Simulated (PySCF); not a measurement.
# The cost of calculations on C8H8FP

C8H8FP (SMILES C=CPc1cccc(F)c1) has 18 atoms, and is taken here as neutral and with spin multiplicity 1. An NMR calculation at the B3LYP/pcSseg-1 level (217 basis functions) took 65 s in PySCF, on 1 thread of an Arm Neoverse N1. Every run below took under five minutes.

Neighbour distances include: C–P 1.82 to 1.85 Å, C–F 1.33 Å, C–C 1.34 to 1.40 Å, P–H 1.43 Å. NMR calculations, computed with PySCF 2.14.0 (with in-house routines). Settings: pcSseg-1 (217 functions); density fitting. Hardware for each run: 1 thread of an Arm Neoverse N1.
- B3LYP: 65 s; mean C shielding 39.7 ppm, mean H shielding 24.87 ppm, HOMO–LUMO gap 5.49 eV
- PBE0 (continuum solvent, dichloromethane): 66 s; mean C shielding 45.2 ppm, mean H shielding 24.42 ppm, HOMO–LUMO gap 5.90 eV

No ratio is drawn from the two times, since the runs differ in settings.

Times are wall-clock times, each measured once on a shared host, where other jobs can slow it. The results hold for the settings shown, and need not be converged.
